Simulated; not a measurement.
ReFe3: results and run times by method

The system is a crystal of composition ReFe3. A relaxation of cell and atoms at the r²SCAN level (8 atoms, 4×4×4 k mesh) needed 74 s, on 1 thread of an Intel Xeon 6975P-C (Granite Rapids). Every run below took under five minutes.

Starting cell: 8 atoms, space group Pm-3n, edges of 4.530 Å, angles of 90°, 11.62 Å³ per atom. Relaxations of cell and atoms, run with an electronic-structure code. Further output: populations. Settings: a 4×4×4 k mesh; spin-polarised.

Method  Basis        Relaxed volume (Å³/atom)  Gap (eV)  Net moment (μB)  Wall time  Hardware
PBE     PAW, 420 eV  12.18                     none      9.73             48 s       1 thread, Arm Neoverse V2
r²SCAN  PAW, 500 eV  12.20                     none      11.48            74 s       1 thread, Intel Xeon 6975P-C (Granite Rapids)

No ratio is drawn from the two times, since the runs differ in hardware and settings.

The r²SCAN run was launched with:
    dft run input.yaml --threads 1 --pin off --max-ram 3072MiB --backend cpu --events-out ev --progress --plain --runs-dir out

Each time is the wall time of a single run on a shared host, where other jobs can slow it. The program was a development build of December 2026, and later builds may differ in speed. Some runs may not have reached the lowest state. The results hold for the settings shown, and need not be converged.
